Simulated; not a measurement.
# Timings for C2H4OSi: PBE, CCSD(T) and more

C2H4OSi has 8 atoms, and is taken here as neutral and with spin multiplicity 1. A run at the CCSD(T)/def2-TZVPP level (191 basis functions) took 93 s, on 2 threads of an Arm Neoverse N1. Every run below took under five minutes.

Neighbour distances include: Si–C 1.76 Å, C–O 1.30 Å, C–C 1.38 Å, Si–H 1.48 Å. Single points, computed with an electronic-structure code. Settings: def2-TZVPP (191 functions). Hardware for each run: 2 threads of an Arm Neoverse N1.

| Method | Energy (hartree) | Correlation energy (hartree) | HOMO–LUMO gap (eV) | Wall time | Notes |
| --- | --- | --- | --- | --- | --- |
| PBE-D4 | −442.94369 | – | – | 3.4 s |  |
| r²SCAN-D4 | −443.15410 | – | – | 7.0 s |  |
| B3LYP-D4 | −443.29755 | – | – | 4.8 s |  |
| PBE0-D4 | −442.96497 | – | 3.36 | 4.8 s |  |
| ωB97M-V | −443.17820 | – | – | 15 s |  |
| CCSD(T) | −442.51011 | −0.73664 | – | 93 s | 8 frozen orbitals |

On like hardware and at like settings, r²SCAN-D4 took about 2.1 times as long as PBE-D4, ωB97M-V about 4.3 times and CCSD(T) about 28 times.

The CCSD(T) run was launched with `dft run in.yaml --threads 2 --pin off --events-out ev --progress --plain --max-ram 4352MiB`.

Times are wall-clock times, each measured once on a shared host, where other jobs can slow it. The program was a development build of December 2026, and later builds may differ in speed. Unless noted, its times include a search for a lower state from other starts. Results belong to these settings; their convergence is not shown here.
